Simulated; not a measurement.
# C5H4O2S2: results and run times by method

C5H4O2S2 (SMILES O=c1occc(S)c1S) has 13 atoms, and is taken here as neutral and with spin multiplicity 1. A run at the CCSD(T)/def2-SVP level (154 basis functions) took 39 s, on 4 threads of an Arm Neoverse V2. Every run below took under a minute.

Neighbour distances include: C–S 1.75 Å, C–O 1.20 to 1.37 Å, C–C 1.35 to 1.46 Å, S–H 1.35 to 1.36 Å. Single points, computed with an electronic-structure code. Each one ran with 4 threads of an Arm Neoverse V2.
- MP2 (def2-TZVPP, 357 functions; 17 frozen orbitals): 11 s; energy −1138.17766 hartree, correlation energy −1.58914 hartree
- CCSD(T) (def2-SVP, 154 functions; 17 frozen orbitals): 39 s; energy −1137.28327 hartree, correlation energy −1.36750 hartree

No ratio is drawn from the two times, since the runs differ in settings.

Another geometry was used too. Neighbour distances include: C–S 1.76 Å, C–O 1.20 to 1.37 Å, C–C 1.35 to 1.46 Å, S–H 1.34 Å. Single point, computed with an electronic-structure code. Settings: def2-SVP (154 functions); no search from other starts. r²SCAN-D4 took 2.1 s on 4 threads of an Arm Neoverse V2. Result: energy −1139.02498 hartree.

The CCSD(T)/def2-SVP run was launched with `dft run input.yaml --threads 4 --pin off --max-ram 7830MiB --events-out events.jsonl --progress --plain --runs-dir runs`.

Times are wall-clock times, each measured once on a host shared with other jobs, which makes it rough. The times of the program are those of a development build of December 2026. Unless noted, its times include a search for a lower state from other starts. The results hold for the settings shown, and need not be converged.
